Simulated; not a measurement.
CH7GaSi at 11 levels of theory: results, times and hardware

CH7GaSi (SMILES C[SiH2][GaH2]) has 10 atoms, and is taken here as neutral and with spin multiplicity 1. A run at the CCSD(T)/def2-TZVPP level (219 basis functions) took 2.2 min, on 2 threads of an Arm Neoverse V1.

Neighbour distances include: Ga–Si 2.41 Å, Si–C 1.88 Å, Ga–H 1.58 Å, Si–H 1.49 Å. Single points, computed with an electronic-structure code. Each one ran with 2 threads of an Arm Neoverse V1.

Method        Basis                       Energy (hartree)  Correlation energy (hartree)  HOMO–LUMO gap (eV)  Dipole (D)  Wall time  Notes
BLYP-D4       def2-TZVPP (219 functions)  −2256.71753       –                             3.40                –           3.2 s
revPBE-D4     def2-TZVPP (219 functions)  −2256.47873       –                             3.53                –           3.2 s
B97M-V        def2-TZVPP (219 functions)  −2256.23588       –                             3.81                –           16 s
r²SCAN-D4     def2-TZVPP (219 functions)  −2256.60795       –                             3.93                0.98        8.0 s      also forces
CAM-B3LYP-D4  def2-TZVPP (219 functions)  −2256.77567       –                             7.48                –           5.5 s
HSE06-D4      def2-TZVPP (219 functions)  −2256.23727       –                             4.55                –           5.5 s
PBE0-D4       def2-TZVPP (219 functions)  −2256.24824       –                             5.31                –           4.5 s
PBE-QIDH      def2-TZVPP (219 functions)  −2255.81398       –                             –                   –           8.0 s      15 frozen orbitals
MP2           def2-QZVPP (426 functions)  −2254.99898       −0.80966                      –                   –           33 s       15 frozen orbitals
RPA@PBE       def2-TZVPP (219 functions)  −2255.03659       −0.95445                      –                   –           7.0 s      15 frozen orbitals
CCSD(T)       def2-TZVPP (219 functions)  −2254.74288       −0.60510                      –                   –           2.2 min    15 frozen orbitals

On like hardware and at like settings, PBE-QIDH/def2-TZVPP took about 2.5 times as long as BLYP-D4/def2-TZVPP, RPA@PBE/def2-TZVPP about 2.2 times and CCSD(T)/def2-TZVPP about 41 times. No ratio to BLYP-D4/def2-TZVPP is drawn for r²SCAN-D4/def2-TZVPP or MP2/def2-QZVPP, since the runs differ in settings.

The CCSD(T)/def2-TZVPP run was launched with:
    dft run in.yaml --threads 2 --pin off --events-out ev --progress --plain --max-ram 4352MiB

Each time is the wall time of a single run on a host shared with other jobs, which makes it rough. The program was a development build of December 2026, and later builds may differ in speed. Unless noted, its times include a search for a lower state from other starts. Results belong to these settings; their convergence is not shown here.
